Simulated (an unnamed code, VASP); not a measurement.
# NaInN: results and run times by method

The system is a crystal of composition NaInN. A run at the r²SCAN level (6 atoms, 6×6×2 k mesh) finished in 9.9 min in VASP, with 1 MPI rank on an AMD EPYC 7R13 (Zen 3).

Starting cell: 6 atoms, space group P6_3mc, edges of 3.284, 3.284 and 10.738 Å, angles of 90°, 90° and 60°, 16.71 Å³ per atom. Relaxation of cell and atoms, computed with the unnamed code. Further output: DOS, Bader charges, populations and fields on a grid. Settings: plane waves to 420 eV with fully relativistic PAW; an 8×8×2 k mesh; noncollinear spin; started from an earlier run; PBE+SOC on 2 threads of an Arm Neoverse N1. Result: relaxed volume 19.37 Å³/atom, no gap.

Another cell: 6 atoms, space group P6_3mc, edges of 3.308, 3.308 and 10.817 Å, angles of 90°, 90° and 60°, 17.08 Å³ per atom. Single point with forces and stress, run with VASP 6.6.1. Settings: plane waves to 660 eV with PAW (In_d, N, Na_pv); a 6×6×2 k mesh; no spin polarisation. r²SCAN took 9.9 min with 1 MPI rank on an AMD EPYC 7R13 (Zen 3). Result: no gap, pressure 3.7 GPa, largest force 1.113 eV/Å.

The forces show that the atoms are well away from equilibrium. The time of r²SCAN includes a first step with PBE, which took 88 s. A busy host probably lengthened the run of r²SCAN.

Each step of the r²SCAN run was launched with `mpirun -np 1 vasp_std > vasp.out`.

Each time is the wall time of a single run on a shared host, where other jobs can slow it. The unnamed code was a development build of December 2026. The results hold for the settings shown, and need not be converged.
